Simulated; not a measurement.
# The cost of calculations on CH6SiTe

CH6SiTe (SMILES C[SiH2][TeH]) has 9 atoms, and is taken here as neutral and with spin multiplicity 3, which need not be its ground state. A run at the CCSD(T)/def2-SVP level (88 basis functions) needed 1.9 min, on 1 thread of an Arm Neoverse V1.

Neighbour distances include: Si–Te 2.50 Å, Si–C 1.87 Å, Te–H 1.66 Å, Si–H 1.49 Å. Single points, computed with an electronic-structure code. Settings: def2-SVP (88 functions); unrestricted; core potential. Each one ran with 1 thread of an Arm Neoverse V1.

| Method | Energy (hartree) | Correlation energy (hartree) | Wall time | Notes |
| --- | --- | --- | --- | --- |
| BLYP | −598.87086 | – | 14 s |  |
| PBE | −598.74618 | – | 14 s |  |
| r²SCAN | −599.02240 | – | 30 s |  |
| HF | −597.04529 | – | 7.2 s |  |
| B3LYP | −599.08172 | – | 24 s |  |
| PBE0 | −598.80766 | – | 26 s |  |
| ωB97M-V | −598.87172 | – | 4.1 min |  |
| MP2 | −597.39998 | −0.35469 | 6.3 s | 10 frozen orbitals |
| CCSD(T) | −597.46291 | −0.41762 | 1.9 min | 10 frozen orbitals |

No ratio to PBE is drawn for the higher levels, because of different settings or searches for a lower state. MP2 gives 85 % of the correlation energy of CCSD(T).

The CCSD(T) run was launched with `dft run run.yaml --threads 1 --pin off --max-ram 2610MiB --events-out events.jsonl --progress --plain --runs-dir runs`.

Times are wall-clock times, each measured once on a host shared with other jobs, which makes it rough. The program was a development build of December 2026, and later builds may differ in speed. Unless noted, its times include a search for a lower state from other starts. Results belong to these settings; their convergence is not shown here.
